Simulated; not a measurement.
The cost of calculations on Al48CN47

The system is a supercell of composition Al48CN47 with a charge of −1 per cell. A run at the HSE06 level (96 atoms, 1×1×1 shifted k mesh) finished in 19 s, on one NVIDIA H100 GPU and 4 threads of an AMD EPYC 7R13 (Zen 3), building on an earlier run. Every run below took under five minutes.

Cell: 96 atoms, edges of 10.842, 10.842 and 10.035 Å, angles of 90°, 90° and 120°, 10.64 Å³ per atom. Single points with forces, computed with an electronic-structure code. Settings: no spin polarisation. Hardware for each run: one NVIDIA H100 GPU and 4 threads of an AMD EPYC 7R13 (Zen 3).

Method  Basis                         k mesh         Gap (eV)  Largest force (eV/Å)  Wall time  Notes
PBE     PAW (an earlier set), 420 eV  2×2×2 shifted  3.97      0.011                 21 s       started from an earlier run; also populations and analysis of states
r²SCAN  PAW (an earlier set), 500 eV  1×1×1 shifted  4.96      0.028                 15 s
HSE06   PAW (an earlier set), 420 eV  1×1×1 shifted  5.66      0.038                 19 s       started from an earlier run; also populations and analysis of states

No ratio to PBE is drawn for r²SCAN or HSE06, since the runs differ in settings.

Another structure of this composition, at the start: 96 atoms, edges of 9.339, 10.784 and 9.962 Å, angles of 90°, 10.45 Å³ per atom. Relaxations of the atoms, run with an electronic-structure code. Settings: a 1×1×1 k mesh; no spin polarisation.

Method  Basis        Gap (eV)  Wall time  Hardware                          Notes
PBE     PAW, 420 eV  3.45      17 s       8 threads, AMD EPYC 7R43 (Zen 3)
r²SCAN  PAW, 500 eV  4.01      1.8 min    8 threads, Arm Neoverse N1        also field gradients

No cost ratio is given, since the runs differ in hardware and settings.

The r²SCAN (relaxation) run was launched with:
    dft run input.yaml --threads 8 --pin off --max-ram 16384MiB --backend cpu --events-out ev --progress --plain --runs-dir out

Times are wall-clock times, each measured once on a shared host, where other jobs can slow it. Other jobs may have used the GPU too. The program was a development build of December 2026, and later builds may differ in speed. Gaps lie between the cell's highest filled and lowest empty level on the k mesh. Results belong to these settings; their convergence is not shown here.
